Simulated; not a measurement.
# How long does MP2 take for GaHOF?

GaHOF has 4 atoms, and is taken here as neutral and with spin multiplicity 2. A run at the MP2/def2-SVP level (65 basis functions) finished in 3.6 s, on 1 thread of an Intel Xeon Platinum 8259CL (Cascade Lake). Every run below took under a minute.

Neighbour distances: Ga–F 1.75 Å, Ga–O 1.80 Å, Ga–H 1.54 Å. Single points, run with an electronic-structure code. Settings: def2-SVP (65 functions); unrestricted. Each run used 1 thread of an Intel Xeon Platinum 8259CL (Cascade Lake).

| Method | Energy (hartree) | Correlation energy (hartree) | Wall time | Notes |
| --- | --- | --- | --- | --- |
| PBE | −2099.64106 | – | 5.1 s |  |
| r²SCAN | −2100.02486 | – | 9.0 s |  |
| HF | −2097.75074 | – | 3.6 s |  |
| B3LYP | −2100.15711 | – | 5.4 s |  |
| PBE0-D4 | −2099.68128 | – | 5.7 s |  |
| ωB97M-V | −2099.95591 | – | 20 s |  |
| MP2 | −2098.28725 | −0.53651 | 3.6 s | 11 frozen orbitals |

No ratio to PBE is drawn for the higher levels, because of different settings or searches for a lower state.

The MP2 run was launched with `dft run job.yaml --threads 1 --pin off --max-ram 3480MiB --events-out events.jsonl --progress --plain --runs-dir runs`.

Times are wall-clock times, each measured once on a shared host, where other jobs can slow it. The program was a development build of December 2026, and later builds may differ in speed. Unless noted, its times include a search for a lower state from other starts. Results belong to these settings; their convergence is not shown here.
